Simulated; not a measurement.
# C11H20AlN at 3 levels of theory: results, times and hardware

C11H20AlN has 33 atoms, and is taken here with a charge of −1 and with spin multiplicity 2. A run at the PBE0-D4/def2-SVP level (286 basis functions) finished in 58 s, on 4 threads of an Arm Neoverse V2. Every run below took under a minute.

Neighbour distances include: Al–N 2.07 Å, Al–C 2.01 Å, C–N 1.35 Å, C–C 1.40 to 1.54 Å. Single points, run with an electronic-structure code. Settings: no search from other starts. Each run used 4 threads of an Arm Neoverse V2.

| Method | Basis | Energy (hartree) | Wall time | Notes |
| --- | --- | --- | --- | --- |
| PBE-D4 | def2-SVP (286 functions) | −727.23732 | 11 s | unrestricted; started from an earlier run |
| PBE0-D4 | def2-SVP (286 functions) | −727.33773 | 58 s | unrestricted |
| r²SCAN50-D3(BJ) | 6-31G* (226 functions) | −727.99874 | 24 s | restricted open-shell |

No ratio to PBE-D4/def2-SVP is drawn for PBE0-D4/def2-SVP or r²SCAN50-D3(BJ)/6-31G*, since the runs differ in settings. The highest filled level lies above zero in at least one run, where the extra charge is then held only by the finite basis.

The PBE0-D4/def2-SVP run was launched with `dft run in.yaml --threads 4 --pin off --events-out ev --progress --plain --max-ram 6963MiB`.

Times are wall-clock times, each measured once on a host shared with other jobs, which makes it rough. The times of the program are those of a development build of December 2026. Results belong to these settings; their convergence is not shown here.
